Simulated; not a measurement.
# Timings for C3H7GeN: r²SCAN, CCSD(T) and more

C3H7GeN (SMILES C#C[CH](N)[GeH3]) has 12 atoms, and is taken here as neutral and with spin multiplicity 1. A run at the CCSD(T)/def2-SVP level (123 basis functions) finished in 42 s, on 2 threads of an Arm Neoverse N1. Every run below took under a minute.

Neighbour distances include: Ge–C 2.00 Å, C–N 1.47 Å, C–C 1.21 to 1.46 Å, Ge–H 1.54 Å. Single points, computed with an electronic-structure code. Hardware for each run: 2 threads of an Arm Neoverse N1.
- MP2 (def2-TZVPP, 270 functions; 13 frozen orbitals): 17 s; energy −2248.42684 hartree, correlation energy −0.95311 hartree
- CCSD(T) (def2-SVP, 123 functions; 13 frozen orbitals): 42 s; energy −2247.88287 hartree, correlation energy −0.86820 hartree

No ratio is drawn from the two times, since the runs differ in settings.

Another geometry was used too. Neighbour distances include: Ge–C 2.00 Å, C–N 1.46 Å, C–C 1.20 to 1.45 Å, Ge–H 1.49 to 1.50 Å. Single point, computed with an electronic-structure code. Settings: def2-SVP (123 functions); no search from other starts. r²SCAN-D4 took 4.8 s on 2 threads of an Arm Neoverse N1. Result: energy −2249.68828 hartree, HOMO–LUMO gap 5.90 eV.

The CCSD(T)/def2-SVP run was launched with `dft run input.yaml --threads 2 --pin off --max-ram 5220MiB --events-out events.jsonl --progress --plain --runs-dir runs`.

Each time is the wall time of a single run on a host shared with other jobs, which makes it rough. The program was a development build of December 2026, and later builds may differ in speed. Unless noted, its times include a search for a lower state from other starts. Results belong to these settings; their convergence is not shown here.
